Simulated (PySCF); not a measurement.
# The cost of calculations on C4H13AlO2

C4H13AlO2 (SMILES CC[O+](C)[AlH2-][O]C) has 20 atoms, and is taken here as neutral and with spin multiplicity 1. An NMR calculation at the PBE0/pcSseg-1 level (191 basis functions) took 27 s in PySCF, on 1 thread of an Arm Neoverse V1. Every run below took under a minute.

Neighbour distances include: Al–O 1.66 to 1.92 Å, C–O 1.39 to 1.42 Å, C–C 1.52 Å, Al–H 1.55 to 1.56 Å. NMR calculations, run with PySCF 2.14.0 (with in-house routines). Settings: pcSseg-1 (191 functions); density fitting. Each one ran with 1 thread of an Arm Neoverse V1.
- BP86 (continuum solvent, acetone): 22 s; mean C shielding 132.0 ppm, mean H shielding 28.19 ppm, HOMO–LUMO gap 6.06 eV
- PBE0 (continuum solvent, methanol): 27 s; mean C shielding 138.3 ppm, mean H shielding 28.29 ppm, HOMO–LUMO gap 8.18 eV

No cost ratio is given, since the runs differ in settings.

Times are wall-clock times, each measured once on a shared host, where other jobs can slow it. The results hold for the settings shown, and need not be converged.
